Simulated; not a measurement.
# Au3Si4 at 8 levels of theory: results, times and hardware

Au3Si4 has 7 atoms, and is taken here with a charge of −1 and with spin multiplicity 1. A run at the RPA@PBE/def2-TZVPD level (301 basis functions) needed 27 s, on 4 threads of an Arm Neoverse V1, building on an earlier run. Every run below took under a minute.

Neighbour distances: Au–Au 2.82 Å, Au–Si 2.35 to 2.45 Å, Si–Si 2.31 to 2.42 Å. Single points, computed with an electronic-structure code. Settings: def2-TZVPD (301 functions); no search from other starts; core potential; started from an earlier run. Each run used 4 threads of an Arm Neoverse V1.

| Method | Energy (hartree) | Correlation energy (hartree) | HOMO–LUMO gap (eV) | Wall time | Notes |
| --- | --- | --- | --- | --- | --- |
| PBE-D4 | −1564.98572 | – | 1.17 | 11 s | also forces |
| r²SCAN-D4 | −1565.48016 | – | 1.32 | 21 s |  |
| CAM-B3LYP-D4 | −1565.22270 | – | 3.96 | 23 s |  |
| PBE0-D4 | −1564.90912 | – | 2.37 | 23 s |  |
| ωB97M-V | −1565.01828 | – | 5.30 | 46 s |  |
| B2PLYP | −1564.33058 | – | – | 27 s | 20 frozen orbitals |
| MP2 | −1562.06909 | −1.92250 | – | 22 s | 20 frozen orbitals |
| RPA@PBE | −1562.54152 | −2.51651 | – | 27 s | 20 frozen orbitals |

No ratio to PBE-D4 is drawn for the higher levels, since the runs differ in settings.

The RPA@PBE run was launched with `dft run in.yaml --threads 4 --pin off --events-out ev --progress --plain --max-ram 4787MiB`.

Each time is the wall time of a single run on a host shared with other jobs, which makes it rough. The times of the program are those of a development build of December 2026. Results belong to these settings; their convergence is not shown here.
